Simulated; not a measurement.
# What MP2 and CCSD(T) cost for GaSiH3SeO

GaSiH3SeO (SMILES O[SiH2][Se+2]#[Ga-2]) has 7 atoms, and is taken here as neutral and with spin multiplicity 1. A run at the CCSD(T)/def2-SVP level (111 basis functions) took 13 s, on 2 threads of an Arm Neoverse V1.

Neighbour distances include: Ga–Se 2.58 Å, Si–Se 2.24 Å, Si–O 1.72 Å, Si–H 1.49 Å. Single points, run with an electronic-structure code. Each one ran with 2 threads of an Arm Neoverse V1.
- MP2 (def2-TZVPP, 211 functions; 24 frozen orbitals): 7.8 s; energy −4689.64058 hartree, correlation energy −0.83460 hartree
- CCSD(T) (def2-SVP, 111 functions; 24 frozen orbitals): 13 s; energy −4688.80393 hartree, correlation energy −0.74752 hartree

No cost ratio is given, since the runs differ in settings.

The CCSD(T)/def2-SVP run was launched with `dft run input.yaml --threads 2 --pin off --max-ram 4350MiB --events-out events.jsonl --progress --plain --runs-dir runs`.

Times are wall-clock times, each measured once on a host shared with other jobs, which makes it rough. The program was a development build of December 2026, and later builds may differ in speed. Unless noted, its times include a search for a lower state from other starts. Results belong to these settings; their convergence is not shown here.
